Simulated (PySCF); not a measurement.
# Timings for C8H15PS: B97-2 and PBE0

C8H15PS (SMILES C=CP(=S)(C(=C)C)C(C)C) has 25 atoms, and is taken here as neutral and with spin multiplicity 1. An NMR calculation at the PBE0/pcSseg-1 level (259 basis functions) needed 53 s in PySCF, on 1 thread of an Intel Xeon 6975P-C (Granite Rapids). Every run below took under a minute.

Neighbour distances: P–S 1.96 Å, C–P 1.82 to 1.85 Å, C–C 1.33 to 1.52 Å, C–H 1.09 to 1.11 Å. NMR calculations, computed with PySCF 2.14.0 (with in-house routines). Settings: pcSseg-1 (259 functions); density fitting. Each one ran with 1 thread of an Intel Xeon 6975P-C (Granite Rapids).

| Method | Mean C shielding (ppm) | Mean H shielding (ppm) | HOMO–LUMO gap (eV) | Wall time | Notes |
| --- | --- | --- | --- | --- | --- |
| B97-2 | 102.5 | 28.34 | 5.13 | 52 s |  |
| PBE0 | 101.6 | 28.11 | 5.84 | 53 s | continuum solvent, tetrahydrofuran |

No ratio is drawn from the two times, since the runs differ in settings.

Each time is the wall time of a single run on a shared host, where other jobs can slow it. Results belong to these settings; their convergence is not shown here.
